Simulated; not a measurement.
# How long does CCSD(T) take for ZnSiH4O?

ZnSiH4O (SMILES [OH][Zn][SiH3]) has 7 atoms, and is taken here as neutral and with spin multiplicity 1. A run at the CCSD(T)/def2-TZVPP level (193 basis functions) took 99 s, on 2 threads of an AMD EPYC 7R43 (Zen 3).

Neighbour distances: Zn–Si 2.34 Å, Zn–O 1.78 Å, Si–H 1.49 Å, O–H 0.96 Å. Single points, computed with an electronic-structure code. Each one ran with 2 threads of an AMD EPYC 7R43 (Zen 3).

| Method | Basis | Energy (hartree) | Correlation energy (hartree) | HOMO–LUMO gap (eV) | Dipole (D) | Wall time | Notes |
| --- | --- | --- | --- | --- | --- | --- | --- |
| LDA | def2-TZVPP (193 functions) | −2141.95625 | – | 5.03 | – | 2.2 s |  |
| BLYP-D4 | def2-TZVPP (193 functions) | −2146.65567 | – | 4.96 | – | 3.4 s |  |
| B97M-V | def2-TZVPP (193 functions) | −2146.12304 | – | 5.40 | – | 12 s |  |
| r²SCAN-D4 | def2-TZVPP (193 functions) | −2146.50019 | – | 5.54 | 1.40 | 7.0 s | also forces |
| HSE06-D4 | def2-TZVPP (193 functions) | −2146.11343 | – | 6.35 | – | 5.0 s |  |
| PBE0-D4 | def2-TZVPP (193 functions) | −2146.12566 | – | 7.11 | – | 4.7 s |  |
| r²SCAN0-D4 | def2-TZVPP (193 functions) | −2146.44425 | – | 7.42 | – | 7.0 s |  |
| PBE-QIDH | def2-TZVPP (193 functions) | −2145.77964 | – | – | – | 11 s | 15 frozen orbitals |
| MP2 | def2-QZVPP (347 functions) | −2144.99186 | −0.95359 | – | – | 24 s | 15 frozen orbitals |
| RPA@PBE | def2-TZVPP (193 functions) | −2145.19521 | −1.28168 | – | – | 7.5 s | 15 frozen orbitals |
| CCSD(T) | def2-TZVPP (193 functions) | −2144.87586 | −0.89292 | – | – | 99 s | 15 frozen orbitals |

On like hardware and at like settings, PBE-QIDH/def2-TZVPP took about 5.1 times as long as LDA/def2-TZVPP, RPA@PBE/def2-TZVPP about 3.5 times and CCSD(T)/def2-TZVPP about 46 times. No ratio to LDA/def2-TZVPP is drawn for r²SCAN-D4/def2-TZVPP or MP2/def2-QZVPP, since the runs differ in settings.

The CCSD(T)/def2-TZVPP run was launched with `dft run in.yaml --threads 2 --pin off --events-out ev --progress --plain --max-ram 4352MiB`.

Times are wall-clock times, each measured once on a host shared with other jobs, which makes it rough. The times of the program are those of a development build of December 2026. Unless noted, its times include a search for a lower state from other starts. Results belong to these settings; their convergence is not shown here.
